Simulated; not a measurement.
CH4Cl2OSi: results and run times by method

CH4Cl2OSi has 9 atoms, and is taken here with a charge of +1 and with spin multiplicity 2. A run at the ωB97X/def2-TZVPP level (244 basis functions) needed 49 s, on 4 threads of an Arm Neoverse V1. Every run below took under a minute.

Neighbour distances include: Si–Cl 2.06 Å, C–Cl 1.82 Å, Si–C 1.90 Å, C–O 1.38 Å. Single point with forces, computed with an electronic-structure code. Settings: def2-TZVP (197 functions); unrestricted. LC-ωPBE took 13 s on 4 threads of an Arm Neoverse V1. Result: energy −1324.95789 hartree.

Another geometry was used too. Neighbour distances include: Si–Cl 2.14 Å, C–Cl 1.89 Å, Si–C 1.90 Å, C–O 1.42 Å. The geometry need not be a minimum. Single point, computed with an electronic-structure code. Settings: def2-TZVPP (244 functions); unrestricted. ωB97X took 49 s on 4 threads of an Arm Neoverse V1. Result: energy −1325.31770 hartree.

The ωB97X/def2-TZVPP run was launched with:
    dft run in.yaml --threads 4 --pin off --events-out ev --progress --plain --max-ram 10444MiB

Each time is the wall time of a single run on a shared host, where other jobs can slow it. The program was a development build of December 2026, and later builds may differ in speed. Unless noted, its times include a search for a lower state from other starts. The results hold for the settings shown, and need not be converged.
